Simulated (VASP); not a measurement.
# The cost of calculations on MgTiH4

The system is a crystal of composition MgTiH4. A run at the r²SCAN level (6 atoms, 8×8×6 k mesh) needed 3.9 min in VASP, with 1 MPI rank on an AMD EPYC (Zen 5). Every run below took under five minutes.

Cell: 6 atoms, space group P4/mmm, edges of 3.149, 3.149 and 4.698 Å, angles of 90°, 7.76 Å³ per atom. Single points with forces and stress, computed with VASP 6.6.1. Settings: no spin polarisation.

| Method | Basis | k mesh | Gap (eV) | Pressure (GPa) | Largest force (eV/Å) | Wall time | Hardware |
| --- | --- | --- | --- | --- | --- | --- | --- |
| LDA | PAW (H, Mg, Ti_sv), 520 eV | 7×7×5 | none | −5.5 | 0.108 | 10 s | 1 MPI rank, Intel Xeon 6975P-C (Granite Rapids) |
| PBEsol | PAW (H, Mg, Ti_sv), 520 eV | 9×9×6 shifted | none | −2.8 | 0.092 | 25 s | 1 MPI rank, Intel Xeon Platinum 8259CL (Cascade Lake) |
| r²SCAN | PAW (H, Mg, Ti_sv), 660 eV | 8×8×6 | none | −1.0 | 0.017 | 3.9 min | 1 MPI rank, AMD EPYC (Zen 5) |

No ratio to LDA is drawn for r²SCAN, since the runs differ in hardware and settings. The time of r²SCAN includes a first step with PBE, which took 47 s.

Each step of the r²SCAN run was launched with `mpirun -np 1 vasp_std > vasp.out`.

Times are wall-clock times, each measured once on a host shared with other jobs, which makes it rough. The results hold for the settings shown, and need not be converged.
